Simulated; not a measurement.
# The cost of calculations on C3H7NSi

C3H7NSi (SMILES C#CN(C)[SiH3]) has 12 atoms, and is taken here as neutral and with spin multiplicity 3, which need not be its ground state. A run at the ωB97/aug-pcseg-2 level (395 basis functions) needed 1.8 min, on 4 threads of an AMD EPYC 7R13 (Zen 3).

Neighbour distances include: Si–N 1.67 Å, C–N 1.28 to 1.40 Å, C–C 1.16 Å, Si–H 1.42 to 1.43 Å. The geometry need not be a minimum. Single point, computed with an electronic-structure code. Settings: aug-pcseg-2 (395 functions); restricted open-shell. ωB97 took 1.8 min on 4 threads of an AMD EPYC 7R13 (Zen 3). Result: energy −462.49707 hartree.

Another geometry was used too. Neighbour distances: Si–N 2.18 Å, C–N 1.67 to 1.82 Å, C–C 1.51 Å, C–H 1.33 Å. No bond of normal length joins its 7 pieces, which come within 1.36 Å. The geometry need not be a minimum. Single point, run with an electronic-structure code. Settings: STO-3G (36 functions); unrestricted. B2PLYP (9 frozen orbitals) took 3.7 s on 4 threads of an AMD EPYC 7R13 (Zen 3). Result: energy −456.16331 hartree.

⟨S²⟩ of the unrestricted determinant reaches 2.86, against 2.00 for a pure spin state.

The ωB97/aug-pcseg-2 run was launched with `dft run in.yaml --threads 4 --pin off --events-out ev --progress --plain --max-ram 10444MiB`.

Each time is the wall time of a single run on a shared host, where other jobs can slow it. The times of the program are those of a development build of December 2026. Unless noted, its times include a search for a lower state from other starts. Results belong to these settings; their convergence is not shown here.
